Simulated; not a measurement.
# The cost of calculations on FeO

FeO has 2 atoms, and is taken here as neutral and with spin multiplicity 3, which need not be its ground state. A run at the RPA@PBE/def2-SVP level (45 basis functions) finished in 35 s, on 1 thread of an AMD EPYC 7R13 (Zen 3). Every run below took under five minutes.

Neighbour distances: Fe–O 1.55 Å. Single points, computed with an electronic-structure code. Settings: def2-SVP (45 functions); unrestricted. Hardware for each run: 1 thread of an AMD EPYC 7R13 (Zen 3).

| Method | Energy (hartree) | Correlation energy (hartree) | Wall time | Notes |
| --- | --- | --- | --- | --- |
| PBE | −1338.30969 | – | 22 s |  |
| r²SCAN | −1338.55750 | – | 48 s |  |
| HF | −1336.94835 | – | 6.5 s |  |
| B3LYP | −1338.63476 | – | 18 s |  |
| HSE06 | −1338.28129 | – | 19 s |  |
| ωB97M-V | −1338.49538 | – | 96 s |  |
| B2PLYP | −1338.20760 | – | 34 s | 10 frozen orbitals |
| RPA@PBE | −1337.43329 | −0.66774 | 35 s | 10 frozen orbitals |

No ratio to PBE is drawn for the higher levels, because of searches for a lower state. ⟨S²⟩ of the unrestricted determinant reaches 3.79, against 2.00 for a pure spin state.

The RPA@PBE run was launched with `dft run in.yaml --threads 1 --pin off --events-out ev --progress --plain --max-ram 2816MiB --backend cpu`.

Times are wall-clock times, each measured once on a shared host, where other jobs can slow it. The program was a development build of December 2026, and later builds may differ in speed. Unless noted, its times include a search for a lower state from other starts. Results belong to these settings; their convergence is not shown here.
